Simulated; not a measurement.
# C4H7BN2 at 3 levels of theory: results, times and hardware

C4H7BN2 (SMILES Bc1[nH]ccc1N) has 14 atoms, and is taken here as neutral and with spin multiplicity 1. A run at the CCSD(T)/def2-SVP level (133 basis functions) took 44 s, on 2 threads of an Arm Neoverse V2.

Neighbour distances include: C–N 1.35 to 1.41 Å, C–C 1.39 to 1.43 Å, B–C 1.49 Å, N–H 1.01 Å. Single points, computed with an electronic-structure code. Each run used 2 threads of an Arm Neoverse V2.
- MP2 (def2-TZVPP, 315 functions; 7 frozen orbitals): 16 s; energy −290.37320 hartree, correlation energy −1.15218 hartree
- CCSD(T) (def2-SVP, 133 functions; 7 frozen orbitals): 44 s; energy −289.92837 hartree, correlation energy −1.02776 hartree

No cost ratio is given, since the runs differ in settings.

Another geometry was used too. Neighbour distances include: C–N 1.34 to 1.39 Å, C–C 1.38 to 1.41 Å, B–C 1.50 Å, N–H 1.01 Å. Single point, computed with an electronic-structure code. Settings: def2-SVP (133 functions); no search from other starts. r²SCAN-D4 took 3.6 s on 2 threads of an Arm Neoverse V2. Result: energy −290.60093 hartree, HOMO–LUMO gap 3.20 eV.

The CCSD(T)/def2-SVP run was launched with `dft run input.yaml --threads 2 --pin off --max-ram 5220MiB --events-out events.jsonl --progress --plain --runs-dir runs`.

Each time is the wall time of a single run on a host shared with other jobs, which makes it rough. The program was a development build of December 2026, and later builds may differ in speed. Unless noted, its times include a search for a lower state from other starts. The results hold for the settings shown, and need not be converged.
